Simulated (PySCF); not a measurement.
# What RPA@PBE and G₀W₀@PBE0 cost for AlH2SF

The system is AlH2SF in a periodic box. A run at the G₀W₀@PBE0 level (5 atoms, 1×1×1 k mesh) took 18 s in PySCF, on 2 threads of an Intel Xeon at 2.7 GHz, building on an earlier run.

Cell: 5 atoms, edges of 12.000, 12.000 and 11.000 Å, angles of 90°. Single points, run with PySCF 2.14.0. Settings: Gaussian basis 6-31g* (all-electron); a 1×1×1 k mesh; no spin polarisation; integrals read from an earlier run. Each one ran with 2 threads of an Intel Xeon at 2.7 GHz.
- RPA@PBE (11 frozen bands; time includes a second solve with a finite-size correction): 23 s; correlation energy −2.997 eV/atom
- G₀W₀@PBE0 (11 frozen bands): 18 s; gap 10.77 eV

No ratio is drawn from the two times, because of a start from an earlier run. The 10.77 eV of G₀W₀@PBE0 is a quasiparticle gap; its starting point has 7.16 eV.

The G₀W₀@PBE0 run was launched with `OMP_NUM_THREADS=2 python -u run.py > log`.

Each time is the wall time of a single run on a host shared with other jobs, which makes it rough. Gaps lie between the cell's highest filled and lowest empty level on the k mesh. Results belong to these settings; their convergence is not shown here.
